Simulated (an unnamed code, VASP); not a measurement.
The cost of calculations on YbAgGe

The system is a crystal of composition YbAgGe. A run at the r²SCAN level (9 atoms, 4×4×6 k mesh) needed 1.7 h in VASP, with 1 MPI rank on an AMD EPYC (Zen 5).

Cell: 9 atoms, space group P-62m, edges of 7.052, 7.052 and 4.139 Å, angles of 90°, 90° and 120°, 19.81 Å³ per atom. Single points with forces, stress and fields on a grid, computed with VASP 6.6.1. Settings: no spin polarisation.

Method  Basis                       k mesh  Gap (eV)  Pressure (GPa)  Largest force (eV/Å)  Wall time  Hardware
PBEsol  PAW (Ag, Ge_d, Yb), 600 eV  5×5×7   none      0.3             0.112                 51 min     1 MPI rank, Intel Xeon (Emerald Rapids)
r²SCAN  PAW (Ag, Ge_d, Yb), 800 eV  4×4×6   none      3.4             0.082                 1.7 h      1 MPI rank, AMD EPYC (Zen 5)

No cost ratio is given, since the runs differ in hardware and settings. The time of r²SCAN includes a first step with PBE, which took 42 min.

Starting cell: 9 atoms, space group P-62m, edges of 7.299, 7.299 and 3.903 Å, angles of 90°, 90° and 120°, 20.01 Å³ per atom. Relaxation of cell and atoms, computed with the unnamed code. Settings: plane waves to 500 eV with PAW; a 6×6×8 k mesh; no spin polarisation; r²SCAN. Result: relaxed volume 20.99 Å³/atom, no gap.

Each step of the r²SCAN (VASP) run was launched with:
    mpirun -np 1 vasp_std > vasp.out

Times are wall-clock times, each measured once on a shared host, where other jobs can slow it. The unnamed code was a development build of December 2026. Results belong to these settings; their convergence is not shown here.
